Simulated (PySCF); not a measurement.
# What PBE and B3LYP cost for CH7FN2SSi

CH7FN2SSi (SMILES CS[Si](N)(N)F) has 13 atoms, and is taken here as neutral and with spin multiplicity 1. An NMR calculation at the B3LYP/pcSseg-1 level (151 basis functions) took 14 s in PySCF, on 1 thread of an Arm Neoverse V1. Every run below took under a minute.

Neighbour distances include: Si–S 2.13 Å, Si–F 1.63 Å, C–S 1.83 Å, Si–N 1.70 Å. NMR calculations, computed with PySCF 2.14.0 (with in-house routines). Settings: pcSseg-1 (151 functions); density fitting. Each run used 1 thread of an Arm Neoverse V1.

| Method | Mean C shielding (ppm) | Mean H shielding (ppm) | HOMO–LUMO gap (eV) | Wall time |
| --- | --- | --- | --- | --- |
| OPBE | 169.4 | 29.85 | 5.52 | 20 s |
| PBE | 164.6 | 29.84 | 5.37 | 20 s |
| B3LYP | 164.4 | 30.02 | 7.04 | 14 s |
| PBE0 | 170.4 | 29.87 | 7.56 | 14 s |
| mPW1PW91 | 169.3 | 29.92 | 7.59 | 14 s |

At the same numerical settings on the same kind of machine, PBE0 took about 0.69 times as long as PBE. A ratio under one can come from fewer iterations or a quieter host.

Each time is the wall time of a single run on a shared host, where other jobs can slow it. The results hold for the settings shown, and need not be converged.
